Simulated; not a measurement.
# The cost of calculations on CH5FGaSi

CH5FGaSi (SMILES [F][Ga][CH2][SiH3]) has 9 atoms, and is taken here as neutral and with spin multiplicity 2. A run at the CCSD(T)/def2-SVP level (103 basis functions) needed 17 s, on 2 threads of an Intel Xeon 6975P-C (Granite Rapids).

Neighbour distances include: Ga–F 1.79 Å, Ga–C 2.06 Å, Si–C 1.89 Å, Si–H 1.48 to 1.49 Å. Single points, run with an electronic-structure code. Settings: unrestricted. Each run used 2 threads of an Intel Xeon 6975P-C (Granite Rapids).

| Method | Basis | Energy (hartree) | Correlation energy (hartree) | Wall time | Notes |
| --- | --- | --- | --- | --- | --- |
| MP2 | def2-TZVPP (222 functions) | −2353.25293 | −0.75782 | 5.4 s | 16 frozen orbitals |
| CCSD(T) | def2-SVP (103 functions) | −2352.64282 | −0.67200 | 17 s | 16 frozen orbitals |

No cost ratio is given, since the runs differ in settings.

Another geometry was used too. Neighbour distances include: Ga–F 1.81 Å, Ga–C 2.28 Å, Si–C 1.89 Å, Si–H 1.46 to 1.47 Å. Single point, computed with an electronic-structure code. Settings: def2-SVP (103 functions); unrestricted; no search from other starts. r²SCAN-D4 took 1.9 s on 2 threads of an Intel Xeon 6975P-C (Granite Rapids). Result: energy −2354.75688 hartree.

The CCSD(T)/def2-SVP run was launched with `dft run input.yaml --threads 2 --pin off --max-ram 4350MiB --events-out events.jsonl --progress --plain --runs-dir runs`.

Times are wall-clock times, each measured once on a host shared with other jobs, which makes it rough. The times of the program are those of a development build of December 2026. Unless noted, its times include a search for a lower state from other starts. Results belong to these settings; their convergence is not shown here.
